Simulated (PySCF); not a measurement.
# C5H18Si4 at 2 levels of theory: results, times and hardware

C5H18Si4 (SMILES C=C[SiH2][Si]([SiH3])([SiH3])CCC) has 27 atoms, and is taken here as neutral and with spin multiplicity 1. An NMR calculation at the PBE0/pcSseg-1 level (271 basis functions) finished in 2.6 min in PySCF, on 1 thread of an Arm Neoverse N1. Every run below took under five minutes.

Neighbour distances include: Si–Si 2.34 to 2.35 Å, Si–C 1.87 to 1.90 Å, C–C 1.34 to 1.53 Å, Si–H 1.50 Å. NMR calculations, run with PySCF 2.14.0 (with in-house routines). Settings: pcSseg-1 (271 functions); density fitting. Each one ran with 1 thread of an Arm Neoverse N1.
- CAM-B3LYP: 3.4 min; mean C shielding 113.1 ppm, mean H shielding 28.27 ppm, HOMO–LUMO gap 8.91 eV
- PBE0 (also field gradients): 2.6 min; mean C shielding 116.0 ppm, mean H shielding 28.13 ppm, HOMO–LUMO gap 6.56 eV

No ratio is drawn from the two times, since the runs differ in settings.

Each time is the wall time of a single run on a host shared with other jobs, which makes it rough. Results belong to these settings; their convergence is not shown here.
